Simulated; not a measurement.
What HF and r²SCAN cost for C5H9N

C5H9N (SMILES C=C(C)C(=C)N) has 15 atoms, and is taken here as neutral and with spin multiplicity 1. A run at the r²SCAN-D4/def2-SVP level (129 basis functions) needed 1.5 s, on 2 threads of an Intel Xeon 6975P-C (Granite Rapids). Every run below took under ten seconds.

Neighbour distances: C–N 1.39 Å, C–C 1.33 to 1.50 Å, N–H 1.01 Å, C–H 1.07 to 1.09 Å. Single points, run with an electronic-structure code. Hardware for each run: 2 threads of an Intel Xeon 6975P-C (Granite Rapids).

Method     Basis                     Energy (hartree)  HOMO–LUMO gap (eV)  Wall time  Notes
r²SCAN-D4  def2-SVP (129 functions)  −250.32635        3.86                1.5 s      no search from other starts
HF         STO-3G (39 functions)     −245.91642        –                   0.16 s

No cost ratio is given, since the runs differ in settings.

The r²SCAN-D4/def2-SVP run was launched with:
    dft run input.yaml --threads 2 --pin off --max-ram 5220MiB --events-out events.jsonl --progress --plain --runs-dir runs

Times are wall-clock times, each measured once on a host shared with other jobs, which makes it rough. The program was a development build of December 2026, and later builds may differ in speed. Unless noted, its times include a search for a lower state from other starts. Results belong to these settings; their convergence is not shown here.
